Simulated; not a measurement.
# How long does r²SCAN take for LiBSi2H3Br?

LiBSi2H3Br has 8 atoms, and is taken here as neutral and with spin multiplicity 1. A run at the r²SCAN-D4/def2-SVP level (106 basis functions) finished in 2.4 s, on 2 threads of an Arm Neoverse V2. Every run below took under ten seconds.

Neighbour distances include: Si–Br 2.55 Å, Li–Br 2.48 Å, B–Si 1.84 to 1.93 Å, Li–Si 2.52 Å. Single points, run with an electronic-structure code. Each run used 2 threads of an Arm Neoverse V2.

| Method | Basis | Energy (hartree) | Wall time | Notes |
| --- | --- | --- | --- | --- |
| r²SCAN-D4 | def2-SVP (106 functions) | −3186.70008 | 2.4 s | no search from other starts |
| HF | STO-3G (49 functions) | −3149.30392 | 0.22 s |  |

No ratio is drawn from the two times, since the runs differ in settings.

The r²SCAN-D4/def2-SVP run was launched with `dft run input.yaml --threads 2 --pin off --max-ram 4350MiB --events-out events.jsonl --progress --plain --runs-dir runs`.

Each time is the wall time of a single run on a shared host, where other jobs can slow it. The program was a development build of December 2026, and later builds may differ in speed. Unless noted, its times include a search for a lower state from other starts. Results belong to these settings; their convergence is not shown here.
